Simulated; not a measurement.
# Timings for SiH4TeS: BLYP, CCSD(T) and more

SiH4TeS (SMILES S[SiH2][TeH]) has 7 atoms, and is taken here as neutral and with spin multiplicity 1. A run at the CCSD(T)/def2-TZVPP level (190 basis functions) took 85 s, on 2 threads of an Arm Neoverse V1. Every run below took under five minutes.

Neighbour distances include: Si–Te 2.50 Å, Si–S 2.13 Å, Te–H 1.66 Å, S–H 1.34 Å. Single points, run with an electronic-structure code. Settings: core potential. Hardware for each run: 2 threads of an Arm Neoverse V1.

| Method | Basis | Energy (hartree) | Correlation energy (hartree) | HOMO–LUMO gap (eV) | Dipole (D) | Wall time | Notes |
| --- | --- | --- | --- | --- | --- | --- | --- |
| BLYP-D4 | def2-TZVPP (190 functions) | −958.12754 | – | 3.83 | – | 2.5 s |  |
| revPBE-D4 | def2-TZVPP (190 functions) | −958.10935 | – | 3.93 | – | 2.5 s |  |
| B97M-V | def2-TZVPP (190 functions) | −957.99405 | – | 4.29 | – | 11 s |  |
| r²SCAN-D4 | def2-TZVPP (190 functions) | −958.23187 | – | 4.38 | 0.88 | 6.5 s | also forces |
| HSE06-D4 | def2-TZVPP (190 functions) | −957.91817 | – | 4.97 | – | 3.9 s |  |
| PBE0-D4 | def2-TZVPP (190 functions) | −957.93453 | – | 5.73 | – | 3.5 s |  |
| r²SCAN0-D4 | def2-TZVPP (190 functions) | −958.19720 | – | 6.02 | – | 6.5 s |  |
| B2PLYP | def2-TZVPP (190 functions) | −957.75016 | – | – | – | 6.5 s | 14 frozen orbitals |
| MP2 | def2-QZVPP (342 functions) | −956.84408 | −0.95778 | – | – | 17 s | 14 frozen orbitals |
| RPA@PBE | def2-TZVPP (190 functions) | −956.97765 | −1.15806 | – | – | 6.0 s | 14 frozen orbitals |
| CCSD(T) | def2-TZVPP (190 functions) | −956.67675 | −0.81257 | – | – | 85 s | 14 frozen orbitals |

With matching settings and hardware, B2PLYP/def2-TZVPP took about 2.6 times as long as BLYP-D4/def2-TZVPP, RPA@PBE/def2-TZVPP about 2.4 times and CCSD(T)/def2-TZVPP about 34 times. No ratio to BLYP-D4/def2-TZVPP is drawn for r²SCAN-D4/def2-TZVPP or MP2/def2-QZVPP, since the runs differ in settings.

The CCSD(T)/def2-TZVPP run was launched with `dft run in.yaml --threads 2 --pin off --events-out ev --progress --plain --max-ram 4352MiB`.

Each time is the wall time of a single run on a host shared with other jobs, which makes it rough. The program was a development build of December 2026, and later builds may differ in speed. Unless noted, its times include a search for a lower state from other starts. Results belong to these settings; their convergence is not shown here.
